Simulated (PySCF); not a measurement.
# What LDA and B3LYP cost for C2HN2

C2HN2 (SMILES C#[N+]C#N) has 5 atoms, and is taken here with a charge of +1 and with spin multiplicity 1. A run at the B3LYP-D3(BJ)/def2-TZVP level (130 basis functions) needed 3.5 s in PySCF, on 1 thread of an Arm Neoverse N1. Every run below took under ten seconds.

Neighbour distances: C–N 1.15 to 1.31 Å, C–H 1.10 Å. Single points, computed with PySCF 2.14.0 (with in-house routines). Settings: density fitting.

| Method | Basis | Energy (hartree) | HOMO–LUMO gap (eV) | Wall time | Hardware |
| --- | --- | --- | --- | --- | --- |
| LDA | def2-SVP (61 functions) | −184.17992 | 4.59 | 2.0 s | 1 thread, Arm Neoverse N1 |
| B3LYP-D3(BJ) | def2-TZVP (130 functions) | −185.97005 | 6.57 | 3.5 s | 1 thread, Arm Neoverse N1 |
| PBE0-D3(BJ) | def2-TZVP (130 functions) | −185.74238 | 7.05 | 1.8 s | 1 thread, Arm Neoverse V1 |

No ratio to LDA/def2-SVP is drawn for B3LYP-D3(BJ)/def2-TZVP or PBE0-D3(BJ)/def2-TZVP, since the runs differ in hardware or settings.

Times are wall-clock times, each measured once on a shared host, where other jobs can slow it. Results belong to these settings; their convergence is not shown here.
